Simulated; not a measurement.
# Timings for C2H3BrFSi: r²SCAN, CCSD(T) and more

C2H3BrFSi (SMILES C=C[Si](F)Br) has 8 atoms, and is taken here as neutral and with spin multiplicity 2. A run at the CCSD(T)/def2-SVP level (107 basis functions) needed 56 s, on 2 threads of an Arm Neoverse V2. Every run below took under a minute.

Neighbour distances include: Si–Br 2.23 Å, Si–F 1.63 Å, Si–C 1.86 Å, C–C 1.34 Å. Single points, run with an electronic-structure code. Settings: unrestricted. Each run used 2 threads of an Arm Neoverse V2.
- PBE0 (def2-TZVPD, 241 functions; also forces): 18 s; energy −3041.03065 hartree, dipole 2.31 D
- MP2 (def2-TZVPP, 225 functions; 17 frozen orbitals): 27 s; energy −3039.34924 hartree, correlation energy −0.93020 hartree
- CCSD(T) (def2-SVP, 107 functions; 17 frozen orbitals): 56 s; energy −3038.58071 hartree, correlation energy −0.80245 hartree

No ratio to PBE0/def2-TZVPD is drawn for MP2/def2-TZVPP or CCSD(T)/def2-SVP, since the runs differ in settings.

Another geometry was used too. Neighbour distances include: Si–Br 2.23 Å, Si–F 1.62 Å, Si–C 1.87 Å, C–C 1.33 Å. Single point, computed with an electronic-structure code. Settings: def2-SVP (107 functions); unrestricted; no search from other starts. r²SCAN-D4 took 4.8 s on 2 threads of an Arm Neoverse V2. Result: energy −3040.88662 hartree.

The CCSD(T)/def2-SVP run was launched with `dft run input.yaml --threads 2 --pin off --max-ram 4350MiB --events-out events.jsonl --progress --plain --runs-dir runs`.

Times are wall-clock times, each measured once on a host shared with other jobs, which makes it rough. The program was a development build of December 2026, and later builds may differ in speed. Unless noted, its times include a search for a lower state from other starts. The results hold for the settings shown, and need not be converged.
